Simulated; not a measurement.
# Timings for Be4Te5: PBE, RPA@PBE and more

Be4Te5 has 9 atoms, and is taken here as neutral and with spin multiplicity 1. A run at the RPA@PBE/def2-TZVP level (326 basis functions) took 39 s, on 4 threads of an Arm Neoverse V2, building on an earlier run. Every run below took under a minute.

Neighbour distances: Te–Te 2.78 to 2.79 Å, Be–Te 2.23 to 2.83 Å, Be–Be 2.03 to 2.19 Å. Single points, run with an electronic-structure code. Settings: no search from other starts. Each run used 4 threads of an Arm Neoverse V2.

| Method | Basis | Energy (hartree) | Correlation energy (hartree) | HOMO–LUMO gap (eV) | Dipole (D) | Wall time | Notes |
| --- | --- | --- | --- | --- | --- | --- | --- |
| BLYP-D4 | def2-TZVP (326 functions) | −1399.13037 | – | 1.35 | – | 9.5 s | core potential; started from an earlier run |
| PBE-D4 | def2-TZVP (326 functions) | −1399.27384 | – | 1.39 | 2.82 | 11 s | core potential; started from an earlier run; also forces |
| r²SCAN-D4 | def2-TZVP (326 functions) | −1399.89570 | – | 1.64 | – | 20 s | core potential; started from an earlier run |
| HF | STO-3G (155 functions) | −32793.85519 | – | 8.43 | – | 7.0 s |  |
| B3LYP-D4 | def2-TZVP (326 functions) | −1399.87408 | – | 2.62 | – | 19 s | core potential; started from an earlier run |
| PBE0-D4 | def2-TZVP (326 functions) | −1399.38188 | – | 2.97 | – | 23 s | core potential; started from an earlier run |
| r²SCAN0-D4 | def2-TZVP (326 functions) | −1399.76002 | – | 3.11 | – | 29 s | core potential; started from an earlier run |
| MP2 | def2-TZVP (326 functions) | −1396.41360 | −2.60328 | – | – | 29 s | 20 frozen orbitals; core potential; started from an earlier run |
| RPA@PBE | def2-TZVP (326 functions) | −1397.11547 | −3.39414 | – | – | 39 s | 20 frozen orbitals; core potential; started from an earlier run |

No ratio to PBE-D4/def2-TZVP is drawn for the higher levels, since the runs differ in settings.

The RPA@PBE/def2-TZVP run was launched with `dft run in.yaml --threads 4 --pin off --events-out ev --progress --plain --max-ram 4787MiB`.

Each time is the wall time of a single run on a shared host, where other jobs can slow it. The program was a development build of December 2026, and later builds may differ in speed. Results belong to these settings; their convergence is not shown here.
